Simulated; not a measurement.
What r²SCAN and CCSD(T) cost for AlGeH2Cl2

AlGeH2Cl2 (SMILES [Cl][Al]([Cl])[GeH2]) has 6 atoms, and is taken here as neutral and with spin multiplicity 2. A run at the CCSD(T)/def2-SVP level (96 basis functions) finished in 8.7 s, on 2 threads of an Intel Xeon Gold 6455B (Sapphire Rapids).

Neighbour distances: Al–Ge 2.43 Å, Al–Cl 2.11 Å, Ge–H 1.55 Å. Single points, run with an electronic-structure code. Settings: unrestricted. Hardware for each run: 2 threads of an Intel Xeon Gold 6455B (Sapphire Rapids).

Method   Basis                       Energy (hartree)  Correlation energy (hartree)  Dipole (D)  Wall time  Notes
PBE0     def2-TZVPD (207 functions)  −3240.51203       –                             1.83        7.5 s      also forces
MP2      def2-TZVPP (202 functions)  −3238.30002       −0.67904                      –           4.2 s      24 frozen orbitals
CCSD(T)  def2-SVP (96 functions)     −3237.53717       −0.58071                      –           8.7 s      24 frozen orbitals

No ratio to PBE0/def2-TZVPD is drawn for MP2/def2-TZVPP or CCSD(T)/def2-SVP, since the runs differ in settings.

Another geometry was used too. Neighbour distances: Al–Ge 2.44 Å, Al–Cl 2.03 Å, Ge–H 1.57 to 1.58 Å. Single point, computed with an electronic-structure code. Settings: def2-SVP (96 functions); unrestricted; no search from other starts. r²SCAN-D4 took 2.2 s on 2 threads of an Intel Xeon Gold 6455B (Sapphire Rapids). Result: energy −3240.41870 hartree.

The CCSD(T)/def2-SVP run was launched with:
    dft run input.yaml --threads 2 --pin off --max-ram 4350MiB --events-out events.jsonl --progress --plain --runs-dir runs

Each time is the wall time of a single run on a shared host, where other jobs can slow it. The program was a development build of December 2026, and later builds may differ in speed. Unless noted, its times include a search for a lower state from other starts. Results belong to these settings; their convergence is not shown here.
